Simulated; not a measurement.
# CH7GaN2O at 2 levels of theory: results, times and hardware

CH7GaN2O has 12 atoms, and is taken here as neutral and with spin multiplicity 1. A run at the r²SCAN-D4/def2-SVP level (123 basis functions) needed 2.8 s, on 2 threads of an Arm Neoverse V1. Every run below took under ten seconds.

Neighbour distances include: Ga–O 1.84 Å, Ga–N 1.83 to 2.25 Å, C–O 1.38 Å, C–N 1.48 Å. Single points, run with an electronic-structure code. Each run used 2 threads of an Arm Neoverse V1.
- r²SCAN-D4 (def2-SVP, 123 functions; no search from other starts): 2.8 s; energy −2151.39267 hartree, HOMO–LUMO gap 5.86 eV
- HF (STO-3G, 45 functions): 0.30 s; energy −2123.73077 hartree

No cost ratio is given, since the runs differ in settings.

The r²SCAN-D4/def2-SVP run was launched with `dft run input.yaml --threads 2 --pin off --max-ram 5220MiB --events-out events.jsonl --progress --plain --runs-dir runs`.

Each time is the wall time of a single run on a shared host, where other jobs can slow it. The program was a development build of December 2026, and later builds may differ in speed. Unless noted, its times include a search for a lower state from other starts. Results belong to these settings; their convergence is not shown here.
